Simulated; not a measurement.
# How long does HSE06 take for ZrNBr?

The system is a crystal of composition ZrNBr. A run at the HSE06 level (6 atoms, 6×6×6 k mesh) finished in 4.9 min, on 4 threads of an Arm Neoverse V1. Every run below took under ten minutes.

Cell: 6 atoms, space group R-3m, edges of 10.003 Å, angles of 21°, 18.71 Å³ per atom. Single points with forces and stress, run with an electronic-structure code. Settings: no spin polarisation.

| Method | Basis | k mesh | Gap (eV) | Pressure (GPa) | Largest force (eV/Å) | Wall time | Hardware | Notes |
| --- | --- | --- | --- | --- | --- | --- | --- | --- |
| PBE | PAW, 420 eV | 6×6×6 | 1.46 | 2.3 | 0.076 | 3.1 s | 4 threads, Arm Neoverse N1 |  |
| r²SCAN | PAW, 500 eV | 8×8×8 | 1.87 | 1.1 | 0.011 | 9.1 s | 4 threads, Arm Neoverse V1 | also bands on a path |
| HSE06 | PAW, 420 eV | 6×6×6 | 2.36 | −0.4 | 0.221 | 4.9 min | 4 threads, Arm Neoverse V1 | also bands on a path |
| PBE0 | PAW, 420 eV | 6×6×6 | 3.07 | −0.4 | 0.216 | 4.9 min | 4 threads, Arm Neoverse V1 | also bands on a path |

No ratio to PBE is drawn for r²SCAN, HSE06 or PBE0, since the runs differ in hardware and settings. From PBE to HSE06 the gap goes from 1.46 to 2.36 eV.

Starting cell: 6 atoms, space group R-3m, edges of 9.966 Å, angles of 21°, 18.57 Å³ per atom. Relaxations of cell and atoms, run with an electronic-structure code. Settings: an 8×8×8 k mesh; no spin polarisation. Each run used 4 threads of an Arm Neoverse V1.

| Method | Basis | Relaxed volume (Å³/atom) | Gap (eV) | Wall time |
| --- | --- | --- | --- | --- |
| PBE-D4 | PAW, 420 eV | 18.78 | 1.57 | 15 s |
| r²SCAN+rVV10 | PAW, 500 eV | 18.71 | 1.85 | 49 s |

No ratio is drawn from the two times, since the runs differ in settings.

The HSE06 run was launched with `dft run input.yaml --threads 4 --pin off --max-ram 5529MiB --backend cpu --events-out ev --progress --plain --runs-dir out`.

Each time is the wall time of a single run on a host shared with other jobs, which makes it rough. The program was a development build of December 2026, and later builds may differ in speed. Gaps are read on the k mesh, which can miss the band edges. Results belong to these settings; their convergence is not shown here.
